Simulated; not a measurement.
How long does CCSD(T) take for C2H9AlOSi?

C2H9AlOSi (SMILES CO[CH2][AlH][SiH3]) has 14 atoms, and is taken here as neutral and with spin multiplicity 1. A run at the CCSD(T)/def2-TZVPP level (303 basis functions) needed 18 min, on 4 threads of an Arm Neoverse V2.

Neighbour distances include: Al–Si 2.46 Å, Al–C 1.99 Å, C–O 1.39 to 1.42 Å, Si–H 1.49 Å. Single points, computed with an electronic-structure code. Each run used 4 threads of an Arm Neoverse V2.

Method     Basis                       Energy (hartree)  Correlation energy (hartree)  HOMO–LUMO gap (eV)  Dipole (D)  Wall time  Notes
PBE-D4     def2-TZVPP (303 functions)  −688.32579        –                             2.76                1.09        3.6 s      also forces
r²SCAN-D4  def2-TZVPP (303 functions)  −688.66068        –                             3.23                1.10        7.0 s      also forces
B3LYP-D4   def2-TZVPP (303 functions)  −688.87525        –                             4.46                1.14        7.5 s      also forces
PBE0-D4    def2-TZVPP (303 functions)  −688.39248        –                             4.84                –           4.6 s
ωB97X-V    def2-TZVPP (303 functions)  −688.67115        –                             9.07                –           12 s
B2PLYP     def2-TZVPP (303 functions)  −688.43309        –                             –                   –           8.0 s      13 frozen orbitals
MP2        def2-QZVPP (581 functions)  −687.59535        −0.85127                      –                   –           36 s       13 frozen orbitals
CCSD(T)    def2-TZVPP (303 functions)  −687.61101        −0.89020                      –                   –           18 min     13 frozen orbitals

With matching settings and hardware, r²SCAN-D4/def2-TZVPP took about 2.0 times as long as PBE-D4/def2-TZVPP, and B3LYP-D4/def2-TZVPP about 2.1 times. No ratio to PBE-D4/def2-TZVPP is drawn for the other higher levels, since the runs differ in settings.

The CCSD(T)/def2-TZVPP run was launched with:
    dft run in.yaml --threads 4 --pin off --events-out ev --progress --plain --max-ram 10444MiB

Times are wall-clock times, each measured once on a shared host, where other jobs can slow it. The times of the program are those of a development build of December 2026. Unless noted, its times include a search for a lower state from other starts. The results hold for the settings shown, and need not be converged.
